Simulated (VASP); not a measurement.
# The cost of calculations on CrZn3

The system is a crystal of composition CrZn3. A run at the r²SCAN level (8 atoms, 3×6×6 k mesh) finished in 5.3 min in VASP, with 1 MPI rank on an Intel Xeon. Every run below took under ten minutes.

Cell: 8 atoms, space group Pm-3m, edges of 7.556, 3.778 and 3.778 Å, angles of 90°, 13.48 Å³ per atom. Single points, computed with VASP 6.6.1. Settings: a 3×6×6 k mesh.

| Method | Basis | Gap (eV) | Pressure (GPa) | Net moment (μB) | Wall time | Hardware | Notes |
| --- | --- | --- | --- | --- | --- | --- | --- |
| LDA | PAW (Cr_pv, Zn), 500 eV | none | −9.7 | 2.46 | 3.1 min | 1 MPI rank, Intel Xeon | spin-polarised; also populations |
| PBEsol | PAW (Cr_pv, Zn), 520 eV | none | −6.5 | – | 99 s | 1 MPI rank, AMD EPYC 7R13 (Zen 3) | no spin polarisation; also fields on a grid |
| r²SCAN | PAW (Cr_pv, Zn), 550 eV | none | −4.6 | – | 5.3 min | 1 MPI rank, Intel Xeon | no spin polarisation |

No ratio to LDA is drawn for r²SCAN, since the runs differ in settings. The time of r²SCAN includes a first step with PBE, which took 93 s.

Each step of the r²SCAN run was launched with `mpirun -np 1 vasp_std > vasp.out`.

Times are wall-clock times, each measured once on a host shared with other jobs, which makes it rough. The results hold for the settings shown, and need not be converged.
